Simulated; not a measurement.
# How long does r²SCAN take for Li5Sn2?

The system is a crystal of composition Li5Sn2. A relaxation of cell and atoms at the r²SCAN level (7 atoms, 12×12×12 k mesh) finished in 8.4 min, on 1 thread of an Intel Xeon 6975P-C (Granite Rapids). Every run below took under ten minutes.

Starting cell: 7 atoms, space group R-3m, edges of 7.154 Å, angles of 38.7°, 18.37 Å³ per atom. Relaxations of cell and atoms, run with an electronic-structure code. Settings: a 12×12×12 k mesh; no spin polarisation.
- PBE (plane waves to 420 eV with PAW): 3.7 min on 1 thread of an Arm Neoverse V2; relaxed volume 18.15 Å³/atom, no gap
- r²SCAN (plane waves to 500 eV with PAW): 8.4 min on 1 thread of an Intel Xeon 6975P-C (Granite Rapids); relaxed volume 18.04 Å³/atom, no gap

No cost ratio is given, since the runs differ in hardware and settings.

The r²SCAN run was launched with `dft run input.yaml --threads 1 --pin off --max-ram 2560MiB --backend cpu --events-out ev --progress --plain --runs-dir out`.

Each time is the wall time of a single run on a host shared with other jobs, which makes it rough. The times of the program are those of a development build of December 2026. Results belong to these settings; their convergence is not shown here.
